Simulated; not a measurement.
# Timings for CH4FSi: PBE and PBE0

CH4FSi has 7 atoms, and is taken here with a charge of +1 and with spin multiplicity 1. A geometry optimisation at the PBE0-D4/def2-TZVP level (123 basis functions) took 60 s, on 2 threads of an Intel Xeon Platinum 8259CL (Cascade Lake).

Neighbour distances at the start: Si–F 2.10 Å, F–H 0.95 Å, C–H 1.10 Å. No bond of normal length joins CH3 and SiHF, which come within 2.84 Å. Geometry optimisation, computed with an electronic-structure code. Settings: def2-TZVP (123 functions). PBE0-D4 took 60 s on 2 threads of an Intel Xeon Platinum 8259CL (Cascade Lake). Result: energy −429.12778 hartree.

Neighbour distances at the start: Si–F 1.54 Å, F–H 0.91 Å, C–H 1.09 to 1.10 Å. No bond of normal length joins CH3 and SiHF, which come within 1.80 Å. Geometry optimisation, computed with an electronic-structure code. Settings: def2-SVP (66 functions). PBE-D4 took 41 s on 2 threads of an Intel Xeon Platinum 8259CL (Cascade Lake). Result: energy −428.85312 hartree.

The PBE0-D4/def2-TZVP run was launched with `dft run in.yaml --threads 2 --pin off --events-out ev --progress --plain --max-ram 4352MiB`.

Times are wall-clock times, each measured once on a host shared with other jobs, which makes it rough. The program was a development build of December 2026, and later builds may differ in speed. Unless noted, its times include a search for a lower state from other starts. The results hold for the settings shown, and need not be converged.
